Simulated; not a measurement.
# How long does CCSD(T) take for InGeAsH6?

InGeAsH6 (SMILES [AsH2][GeH2][InH2]) has 9 atoms, and is taken here as neutral and with spin multiplicity 1. A run at the CCSD(T)/def2-SVP level (120 basis functions) needed 19 s, on 2 threads of an Intel Xeon 6975P-C (Granite Rapids). Every run below took under a minute.

Neighbour distances include: In–Ge 2.64 Å, Ge–As 2.47 Å, In–H 1.74 Å, As–H 1.53 Å. Single points, run with an electronic-structure code. Settings: core potential. Hardware for each run: 2 threads of an Intel Xeon 6975P-C (Granite Rapids).

| Method | Basis | Energy (hartree) | Correlation energy (hartree) | Wall time | Notes |
| --- | --- | --- | --- | --- | --- |
| MP2 | def2-TZVPP (230 functions) | −4503.08983 | −0.82908 | 8.4 s | 22 frozen orbitals |
| CCSD(T) | def2-SVP (120 functions) | −4502.32755 | −0.61862 | 19 s | 22 frozen orbitals |

No cost ratio is given, since the runs differ in settings.

Another geometry was used too. Neighbour distances include: In–Ge 2.62 Å, Ge–As 2.45 Å, In–H 1.76 Å, As–H 1.50 Å. Single point, run with an electronic-structure code. Settings: def2-SVP (120 functions); no search from other starts; core potential. r²SCAN-D4 took 1.4 s on 2 threads of an Intel Xeon 6975P-C (Granite Rapids). Result: energy −4506.11486 hartree, HOMO–LUMO gap 3.89 eV.

The CCSD(T)/def2-SVP run was launched with `dft run input.yaml --threads 2 --pin off --max-ram 4350MiB --events-out events.jsonl --progress --plain --runs-dir runs`.

Times are wall-clock times, each measured once on a host shared with other jobs, which makes it rough. The program was a development build of December 2026, and later builds may differ in speed. Unless noted, its times include a search for a lower state from other starts. The results hold for the settings shown, and need not be converged.
